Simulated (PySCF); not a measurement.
Timings for C2H10OSiZn: PBE, CCSD(T) and more

C2H10OSiZn has 15 atoms, and is taken here as neutral and with spin multiplicity 1. A run at the CCSD(T)/def2-SVP level (141 basis functions) took 84 s in PySCF, on 8 threads of an Intel Xeon Platinum 8488C (Sapphire Rapids).

Neighbour distances include: Zn–C 1.95 to 1.96 Å, Si–O 1.66 Å, Si–H 1.48 to 1.49 Å, O–H 0.96 Å. No bond of normal length joins C2H6Zn and SiH4O, which come within 2.47 Å. Single points, computed with PySCF 2.14.0. Settings: density fitting. Each one ran with 8 threads of an Intel Xeon Platinum 8488C (Sapphire Rapids).

Method     Basis                       Energy (hartree)  Correlation energy (hartree)  HOMO–LUMO gap (eV)  Dipole (D)  Wall time  Notes
PBE-D4     def2-TZVPP (339 functions)  −2225.82769       –                             4.39                2.21        16 s
SVWN5      def2-TZVPP (339 functions)  −2221.06522       –                             4.34                2.23        13 s
r²SCAN-D4  def2-TZVPP (339 functions)  −2226.31779       –                             5.05                2.28        29 s
B3LYP-D4   def2-TZVPP (339 functions)  −2226.54938       –                             5.88                2.32        15 s
PBE0-D4    def2-TZVPP (339 functions)  −2225.89369       –                             6.37                2.31        14 s
ωB97M-V    def2-TZVPP (339 functions)  −2226.23919       –                             10.15               2.34        68 s
B2PLYP     def2-TZVPP (339 functions)  −2225.91427       –                             –                   –           17 s       17 frozen orbitals
MP2        def2-TZVPP (339 functions)  −2224.52267       −1.26673                      –                   –           6.3 s      17 frozen orbitals
CCSD(T)    def2-SVP (141 functions)    −2223.69562       −0.97398                      –                   –           84 s       17 frozen orbitals

At the same numerical settings on the same kind of machine, r²SCAN-D4/def2-TZVPP took about 1.8 times as long as PBE-D4/def2-TZVPP, ωB97M-V/def2-TZVPP about 4.2 times and B2PLYP/def2-TZVPP about as long. No ratio to PBE-D4/def2-TZVPP is drawn for MP2/def2-TZVPP or CCSD(T)/def2-SVP, because of different settings or possibly different loads on the hosts.

The CCSD(T)/def2-SVP run was launched with:
    python input.py

Times are wall-clock times, each measured once on a shared host, where other jobs can slow it. The results hold for the settings shown, and need not be converged.
